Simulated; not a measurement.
# Timings for GaAlHF: PBE, CCSDT(Q) and more

GaAlHF has 4 atoms, and is taken here as neutral and with spin multiplicity 3, which need not be its ground state. A run at the CCSDT(Q)/cc-pVDZ level (64 basis functions) needed 3.5 min, on 1 thread of an Intel Xeon at 2.5 GHz. Every run below took under five minutes.

Neighbour distances: Ga–Al 2.49 Å, Ga–F 1.77 Å, Ga–H 1.57 Å. Single points, run with an electronic-structure code. Hardware for each run: 1 thread of an Intel Xeon at 2.5 GHz.

| Method | Basis | Energy (hartree) | Correlation energy (hartree) | Dipole (D) | Wall time | Notes |
| --- | --- | --- | --- | --- | --- | --- |
| PBE | cc-pVDZ (64 functions) | −2267.14309 | – | – | 10 s | unrestricted |
| r²SCAN | cc-pVDZ (64 functions) | −2267.58641 | – | 2.83 | 24 s | unrestricted; also forces |
| HF | cc-pVDZ (64 functions) | −2265.14931 | – | – | 13 s | unrestricted |
| B3LYP | cc-pVDZ (64 functions) | −2267.73407 | – | – | 16 s | unrestricted |
| r²SCAN0 | cc-pVDZ (64 functions) | −2267.54337 | – | – | 16 s | unrestricted |
| ωB97X-V | cc-pVDZ (64 functions) | −2267.40079 | – | – | 30 s | unrestricted |
| B2PLYP | cc-pVDZ (64 functions) | −2267.05573 | – | – | 12 s | 20 frozen orbitals; unrestricted |
| MP2 | cc-pVDZ (64 functions) | −2265.42747 | −0.28103 | – | 18 s | 20 frozen orbitals; restricted open-shell |
| RPA@PBE | cc-pVDZ (64 functions) | −2265.58373 | −0.48408 | – | 20 s | 20 frozen orbitals; unrestricted |
| CCSD | cc-pVDZ (64 functions) | −2265.45298 | −0.30367 | – | 34 s | 20 frozen orbitals; unrestricted |
| CCSD(T) | cc-pVDZ (64 functions) | −2265.45992 | −0.31060 | – | 57 s | 20 frozen orbitals; unrestricted; also forces |
| CCSDT | STO-3G (33 functions) | −2238.68577 | −0.10205 | – | 54 s | 15 frozen orbitals; restricted open-shell |
| CCSDT(Q) | cc-pVDZ (64 functions) | −2265.46202 | −0.31271 | – | 3.5 min | 20 frozen orbitals; unrestricted |

No ratio to PBE/cc-pVDZ is drawn for the higher levels, because of different settings or searches for a lower state. CCSDT(Q)/cc-pVDZ lies 2.10 millihartree below CCSD(T)/cc-pVDZ.

The CCSDT(Q)/cc-pVDZ run was launched with `dft run in.yaml --threads 1 --pin off --events-out ev --progress --plain --max-ram 2393MiB`.

Each time is the wall time of a single run on a shared host, where other jobs can slow it. The program was a development build of December 2026, and later builds may differ in speed. Unless noted, its times include a search for a lower state from other starts. Results belong to these settings; their convergence is not shown here.
